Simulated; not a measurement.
# C3H9ClSn at 2 levels of theory: results, times and hardware

C3H9ClSn has 14 atoms, and is taken here as neutral and with spin multiplicity 1. A run at the r²SCAN-D4/def2-SVP level (131 basis functions) needed 3.3 s, on 2 threads of an Arm Neoverse V1. Every run below took under ten seconds.

Neighbour distances include: Sn–C 2.05 to 2.16 Å, C–Cl 1.68 to 1.72 Å, Sn–H 1.76 Å, Cl–H 1.32 Å. No bond of normal length joins C3H7ClSn, H and H, which come within 0.79 Å. Single points, computed with an electronic-structure code. Each run used 2 threads of an Arm Neoverse V1.

| Method | Basis | Energy (hartree) | Wall time | Notes |
| --- | --- | --- | --- | --- |
| r²SCAN-D4 | def2-SVP (131 functions) | −793.52028 | 3.3 s | no search from other starts; core potential |
| HF | STO-3G (60 functions) | −6534.57967 | 0.75 s |  |

No cost ratio is given, since the runs differ in settings.

The r²SCAN-D4/def2-SVP run was launched with `dft run input.yaml --threads 2 --pin off --max-ram 4350MiB --events-out events.jsonl --progress --plain --runs-dir runs`.

Times are wall-clock times, each measured once on a host shared with other jobs, which makes it rough. The times of the program are those of a development build of December 2026. Unless noted, its times include a search for a lower state from other starts. Results belong to these settings; their convergence is not shown here.
